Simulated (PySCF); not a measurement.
# Timings for GeSiN2H8: PBE, B3LYP and more

GeSiN2H8 (SMILES N[SiH2][NH][GeH3]) has 12 atoms, and is taken here as neutral and with spin multiplicity 1. An NMR calculation at the B3LYP/pcSseg-2 level (290 basis functions) finished in 45 s in PySCF, on 1 thread of an Arm Neoverse V1. Every run below took under five minutes.

Neighbour distances include: Ge–N 1.84 Å, Si–N 1.72 to 1.73 Å, Ge–H 1.54 to 1.55 Å, Si–H 1.50 Å. NMR calculations, run with PySCF 2.14.0 (with in-house routines). Settings: pcSseg-2 (290 functions); density fitting. Hardware for each run: 1 thread of an Arm Neoverse V1.

| Method | Mean H shielding (ppm) | HOMO–LUMO gap (eV) | Wall time |
| --- | --- | --- | --- |
| LDA | 27.28 | 5.20 | 46 s |
| PBE | 27.89 | 5.30 | 53 s |
| B3LYP | 28.25 | 6.93 | 45 s |
| PBE0 | 28.09 | 7.41 | 54 s |
| ωB97X-D | 28.26 | 10.98 | 62 s |

At the same numerical settings on the same kind of machine, PBE0 took about as long as PBE.

Each time is the wall time of a single run on a host shared with other jobs, which makes it rough. The results hold for the settings shown, and need not be converged.
